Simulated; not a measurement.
The cost of calculations on InGeSiH2

InGeSiH2 has 5 atoms, and is taken here with a charge of +1 and with spin multiplicity 3, which need not be its ground state. A run at the r²SCAN-D4/def2-SVP level (86 basis functions) took 16 s, on 1 thread of an Arm Neoverse N1.

Neighbour distances: In–Ge 3.00 Å, Ge–Si 2.52 Å, Ge–H 1.72 Å. Single points, computed with an electronic-structure code. Settings: unrestricted. Each run used 1 thread of an Arm Neoverse N1.

Method     Basis                    Energy (hartree)  Wall time  Notes
r²SCAN-D4  def2-SVP (86 functions)  −2557.17008       16 s       no search from other starts; core potential
HF         STO-3G (56 functions)    −8021.09767       17 s

No cost ratio is given, since the runs differ in settings.

The r²SCAN-D4/def2-SVP run was launched with:
    dft run input.yaml --threads 1 --pin off --max-ram 2610MiB --events-out events.jsonl --progress --plain --runs-dir runs

Each time is the wall time of a single run on a shared host, where other jobs can slow it. The program was a development build of December 2026, and later builds may differ in speed. Unless noted, its times include a search for a lower state from other starts. Results belong to these settings; their convergence is not shown here.
